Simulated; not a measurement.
# GaPHS: results and run times by method

GaPHS has 4 atoms, and is taken here with a charge of +1 and with spin multiplicity 5, which need not be its ground state. A run at the CCSDT(Q)/cc-pVDZ level (68 basis functions) needed 93 s, on 1 thread of an Arm Neoverse V2. Every run below took under five minutes.

Neighbour distances: Ga–P 2.31 Å, P–S 1.94 Å, P–H 1.41 Å. Single points, run with an electronic-structure code. Settings: cc-pVDZ (68 functions). Each one ran with 1 thread of an Arm Neoverse V2.

| Method | Energy (hartree) | Correlation energy (hartree) | Wall time | Notes |
| --- | --- | --- | --- | --- |
| PBE | −2663.92543 | – | 9.5 s | unrestricted |
| r²SCAN | −2664.48187 | – | 18 s | unrestricted; also forces |
| HF | −2661.72125 | – | 6.5 s | unrestricted |
| B3LYP | −2664.62182 | – | 5.5 s | unrestricted |
| CAM-B3LYP | −2664.66424 | – | 7.0 s | unrestricted |
| r²SCAN0 | −2664.44949 | – | 13 s | unrestricted |
| B2PLYP | −2663.85598 | – | 13 s | 24 frozen orbitals; unrestricted |
| MP2 | −2661.96393 | −0.25193 | 19 s | 19 frozen orbitals; restricted open-shell |
| RPA@PBE | −2662.11718 | −0.44643 | 15 s | 24 frozen orbitals; unrestricted |
| CCSD | −2662.00230 | −0.28104 | 34 s | 19 frozen orbitals; unrestricted |
| CCSD(T) | −2661.99565 | −0.27440 | 36 s | 24 frozen orbitals; unrestricted; also forces |
| CCSDT(Q) | −2661.99817 | −0.27691 | 93 s | 24 frozen orbitals; unrestricted |

No ratio to PBE is drawn for the higher levels, because of different settings or searches for a lower state. CCSDT(Q) lies 2.52 millihartree below CCSD(T).

The CCSDT(Q) run was launched with `dft run in.yaml --threads 1 --pin off --events-out ev --progress --plain --max-ram 2393MiB`.

Times are wall-clock times, each measured once on a host shared with other jobs, which makes it rough. The times of the program are those of a development build of December 2026. Unless noted, its times include a search for a lower state from other starts. The results hold for the settings shown, and need not be converged.
